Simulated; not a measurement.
# Timings for KGeSiH3: HF and r²SCAN

KGeSiH3 (SMILES [SiH2]1[K-][GeH+]1) has 6 atoms, and is taken here as neutral and with spin multiplicity 1. A run at the r²SCAN-D4/def2-SVP level (89 basis functions) took 7.3 s, on 2 threads of an Intel Xeon at 2.5 GHz (Skylake/Cascade Lake). Every run below took under ten seconds.

Neighbour distances include: K–Ge 3.14 Å, Ge–Si 2.25 Å, K–Si 3.70 Å, Ge–H 1.65 Å. Single points, run with an electronic-structure code. Each run used 2 threads of an Intel Xeon at 2.5 GHz (Skylake/Cascade Lake).

| Method | Basis | Energy (hartree) | Wall time | Notes |
| --- | --- | --- | --- | --- |
| r²SCAN-D4 | def2-SVP (89 functions) | −2967.70756 | 7.3 s | no search from other starts |
| HF | STO-3G (43 functions) | −2932.09956 | 2.6 s |  |

No cost ratio is given, since the runs differ in settings. A busy host probably lengthened the run of HF/STO-3G.

The r²SCAN-D4/def2-SVP run was launched with `dft run input.yaml --threads 2 --pin off --max-ram 4350MiB --events-out events.jsonl --progress --plain --runs-dir runs`.

Times are wall-clock times, each measured once on a host shared with other jobs, which makes it rough. The times of the program are those of a development build of December 2026. Unless noted, its times include a search for a lower state from other starts. The results hold for the settings shown, and need not be converged.
